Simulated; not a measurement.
# C2H8BO2: results and run times by method

C2H8BO2 (SMILES OBCC[OH2+]) has 13 atoms, and is taken here with a charge of +1 and with spin multiplicity 1. A run at the r²SCAN-D4/def2-SVP level (110 basis functions) needed 1.6 s, on 2 threads of an Arm Neoverse V2. Every run below took under ten seconds.

Neighbour distances include: C–O 1.47 Å, B–O 1.35 Å, C–C 1.52 Å, B–C 1.60 Å. Single points, run with an electronic-structure code. Each run used 2 threads of an Arm Neoverse V2.
- r²SCAN-D4 (def2-SVP, 110 functions; no search from other starts): 1.6 s; energy −255.75996 hartree
- HF (STO-3G, 33 functions): 0.12 s; energy −251.41847 hartree

No cost ratio is given, since the runs differ in settings.

The r²SCAN-D4/def2-SVP run was launched with `dft run input.yaml --threads 2 --pin off --max-ram 4350MiB --events-out events.jsonl --progress --plain --runs-dir runs`.

Times are wall-clock times, each measured once on a shared host, where other jobs can slow it. The times of the program are those of a development build of December 2026. Unless noted, its times include a search for a lower state from other starts. Results belong to these settings; their convergence is not shown here.
